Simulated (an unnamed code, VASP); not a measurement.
# Timings for LuCdH5: PBEsol and r²SCAN

The system is a crystal of composition LuCdH5. A relaxation of cell and atoms at the r²SCAN+rVV10 level (7 atoms, 8×8×8 k mesh) took 51 s in the unnamed code, on 4 threads of an Arm Neoverse V2.

Starting cell: 7 atoms, space group Immm, edges of 5.383 Å, angles of 137.4°, 106.6° and 88.7°, 13.83 Å³ per atom. Relaxation of cell and atoms, run with the unnamed code. Further output: fields on a grid. Settings: plane waves to 500 eV with PAW; an 8×8×8 k mesh; no spin polarisation. r²SCAN+rVV10 took 51 s on 4 threads of an Arm Neoverse V2. Result: relaxed volume 14.04 Å³/atom, gap 1.21 eV.

The cell is the same as at the start above. Single point with forces and stress, run with VASP 6.6.1. Settings: plane waves to 600 eV with PAW (Cd, H, Lu); a 6×6×6 k mesh; no spin polarisation; PBEsol. Result: gap 0.60 eV, pressure 0.2 GPa, largest force 0.033 eV/Å.

The r²SCAN+rVV10 run was launched with `dft run input.yaml --threads 4 --pin off --max-ram 4608MiB --backend cpu --events-out ev --progress --plain --runs-dir out`.

Each time is the wall time of a single run on a shared host, where other jobs can slow it. The unnamed code was a development build of December 2026, and later builds may differ in speed. Gaps are read on the k mesh, which can miss the band edges. Results belong to these settings; their convergence is not shown here.
